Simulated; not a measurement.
# Timings for SiH2SeS: PBE, CCSD(T) and more

SiH2SeS has 5 atoms, and is taken here as neutral and with spin multiplicity 1. A run at the CCSD(T)/def2-TZVPP level (160 basis functions) finished in 31 s, on 2 threads of an Arm Neoverse V1. Every run below took under a minute.

Neighbour distances include: Se–S 2.19 Å, Si–Se 2.47 Å, Si–S 2.26 Å, Se–H 1.48 Å. Single points, computed with an electronic-structure code. Settings: def2-TZVPP (160 functions). Each one ran with 2 threads of an Arm Neoverse V1.
- PBE-D4: 1.7 s; energy −3089.78060 hartree
- r²SCAN-D4: 4.0 s; energy −3090.38302 hartree
- B3LYP-D4: 2.7 s; energy −3090.52958 hartree
- PBE0-D4: 2.6 s; energy −3089.91062 hartree, HOMO–LUMO gap 4.46 eV
- ωB97M-V: 10 s; energy −3090.27122 hartree
- CCSD(T) (19 frozen orbitals): 31 s; energy −3088.09073 hartree, correlation energy −0.62219 hartree

With matching settings and hardware, r²SCAN-D4 took about 2.4 times as long as PBE-D4, ωB97M-V about 5.9 times and CCSD(T) about 18 times.

The CCSD(T) run was launched with `dft run in.yaml --threads 2 --pin off --events-out ev --progress --plain --max-ram 4352MiB`.

Times are wall-clock times, each measured once on a shared host, where other jobs can slow it. The program was a development build of December 2026, and later builds may differ in speed. Unless noted, its times include a search for a lower state from other starts. Results belong to these settings; their convergence is not shown here.
